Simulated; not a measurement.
# The cost of calculations on Ge2H4Cl2

Ge2H4Cl2 (SMILES [Cl][GeH]([Cl])[GeH3]) has 8 atoms, and is taken here as neutral and with spin multiplicity 1. A run at the CCSD(T)/def2-TZVPP level (236 basis functions) finished in 1.8 min, on 4 threads of an Intel Xeon Platinum 8488C (Sapphire Rapids). Every run below took under five minutes.

Neighbour distances: Ge–Ge 2.42 Å, Ge–Cl 2.15 Å, Ge–H 1.53 to 1.54 Å. Single points, computed with an electronic-structure code. Each one ran with 4 threads of an Intel Xeon Platinum 8488C (Sapphire Rapids).

| Method | Basis | Energy (hartree) | Correlation energy (hartree) | HOMO–LUMO gap (eV) | Dipole (D) | Wall time | Notes |
| --- | --- | --- | --- | --- | --- | --- | --- |
| LDA | def2-TZVPP (236 functions) | −5067.60924 | – | 5.05 | – | 0.95 s |  |
| revPBE-D4 | def2-TZVPP (236 functions) | −5076.45956 | – | 5.27 | – | 1.4 s |  |
| B97M-V | def2-TZVPP (236 functions) | −5075.92290 | – | 5.92 | – | 4.9 s |  |
| r²SCAN-D4 | def2-TZVPP (236 functions) | −5076.85715 | – | 5.78 | 2.54 | 3.4 s | also forces |
| BHLYP-D4 | def2-TZVPP (236 functions) | −5076.90366 | – | 9.36 | – | 3.1 s |  |
| HSE06-D4 | def2-TZVPP (236 functions) | −5076.09770 | – | 6.57 | – | 3.4 s |  |
| PBE0-D4 | def2-TZVPP (236 functions) | −5076.11270 | – | 7.33 | – | 3.2 s |  |
| PBE-QIDH | def2-TZVPP (236 functions) | −5075.28633 | – | – | – | 5.5 s | 28 frozen orbitals |
| MP2 | def2-QZVPP (438 functions) | −5073.75414 | −1.45768 | – | – | 21 s | 28 frozen orbitals |
| RPA@PBE | def2-TZVPP (236 functions) | −5073.54764 | −1.44273 | – | – | 3.4 s | 28 frozen orbitals |
| CCSD(T) | def2-TZVPP (236 functions) | −5073.15969 | −0.97305 | – | – | 1.8 min | 28 frozen orbitals |

With matching settings and hardware, PBE-QIDH/def2-TZVPP took about 3.8 times as long as revPBE-D4/def2-TZVPP, RPA@PBE/def2-TZVPP about 2.4 times and CCSD(T)/def2-TZVPP about 76 times. No ratio to revPBE-D4/def2-TZVPP is drawn for r²SCAN-D4/def2-TZVPP or MP2/def2-QZVPP, since the runs differ in settings.

The CCSD(T)/def2-TZVPP run was launched with `dft run in.yaml --threads 4 --pin off --events-out ev --progress --plain --max-ram 10444MiB`.

Each time is the wall time of a single run on a shared host, where other jobs can slow it. The program was a development build of December 2026, and later builds may differ in speed. Unless noted, its times include a search for a lower state from other starts. The results hold for the settings shown, and need not be converged.
